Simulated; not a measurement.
# LaSn31O63 at 3 levels of theory: results, times and hardware

The system is a supercell of composition LaSn31O63. A run at the HSE06 level (95 atoms, 1×1×1 k mesh) needed 66 s, on one NVIDIA H100 GPU and 4 threads of an AMD EPYC 7R13 (Zen 3), building on an earlier run.

Cell: 95 atoms, edges of 11.626, 11.626 and 13.654 Å, angles of 54°, 54° and 71.9°, 12.71 Å³ per atom. Single points with forces, run with an electronic-structure code. Settings: a 1×1×1 k mesh; spin-polarised; total moment held. Each one ran with one NVIDIA H100 GPU and 4 threads of an AMD EPYC 7R13 (Zen 3).
- PBE (plane waves to 420 eV with PAW (an earlier set); started from an earlier run): 3.3 s; gap 0.06 eV, largest force 0.011 eV/Å, net moment 1.00 μB
- r²SCAN (plane waves to 500 eV with PAW (an earlier set)): 5.5 s; gap 0.11 eV, largest force 0.431 eV/Å, net moment 1.00 μB
- HSE06 (plane waves to 420 eV with PAW (an earlier set); started from an earlier run; also populations, field gradients and analysis of states): 66 s; gap 0.32 eV, largest force 0.511 eV/Å, net moment 1.00 μB

No ratio to PBE is drawn for r²SCAN or HSE06, since the runs differ in settings. The gap is 0.26 eV wider with HSE06 than with PBE. At one k point in this cell, the results of HSE06 may be off.

Times are wall-clock times, each measured once on a host shared with other jobs, which makes it rough. Other jobs may have used the GPU too. The program was a development build of December 2026, and later builds may differ in speed. With spin, its times can include a search for a lower state. Gaps lie between the cell's highest filled and lowest empty level on the k mesh. Results belong to these settings; their convergence is not shown here.
